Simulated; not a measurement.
# Si3H4: results and run times by method

Si3H4 (SMILES [SiH2]=[Si][SiH2-]) has 7 atoms, and is taken here with a charge of −1 and with spin multiplicity 2. A run at the CCSD(T)/def2-SVPD level (104 basis functions) needed 11 s, on 2 threads of an Intel Xeon 6975P-C (Granite Rapids). Every run below took under a minute.

Neighbour distances: Si–Si 2.24 to 2.29 Å, Si–H 1.51 Å. Single points, computed with an electronic-structure code. Settings: unrestricted. Each run used 2 threads of an Intel Xeon 6975P-C (Granite Rapids).

| Method | Basis | Energy (hartree) | Correlation energy (hartree) | Wall time | Notes |
| --- | --- | --- | --- | --- | --- |
| MP2 | def2-TZVPPD (212 functions) | −869.44065 | −0.35114 | 6.9 s | 15 frozen orbitals |
| CCSD(T) | def2-SVPD (104 functions) | −869.16012 | −0.36918 | 11 s | 15 frozen orbitals |

No cost ratio is given, since the runs differ in settings. ⟨S²⟩ of the unrestricted determinant reaches 1.16, against 0.75 for a pure spin state.

Another geometry was used too. Neighbour distances: Si–Si 2.18 Å, Si–H 1.48 Å. Single point, computed with an electronic-structure code. Settings: def2-SVPD (104 functions); unrestricted; no search from other starts. r²SCAN-D4 took 2.2 s on 2 threads of an Intel Xeon 6975P-C (Granite Rapids). Result: energy −870.49065 hartree.

The highest filled level lies above zero in at least one run, where the extra charge is then held only by the finite basis.

The CCSD(T)/def2-SVPD run was launched with `dft run input.yaml --threads 2 --pin off --max-ram 4350MiB --events-out events.jsonl --progress --plain --runs-dir runs`.

Times are wall-clock times, each measured once on a host shared with other jobs, which makes it rough. The times of the program are those of a development build of December 2026. Unless noted, its times include a search for a lower state from other starts. The results hold for the settings shown, and need not be converged.
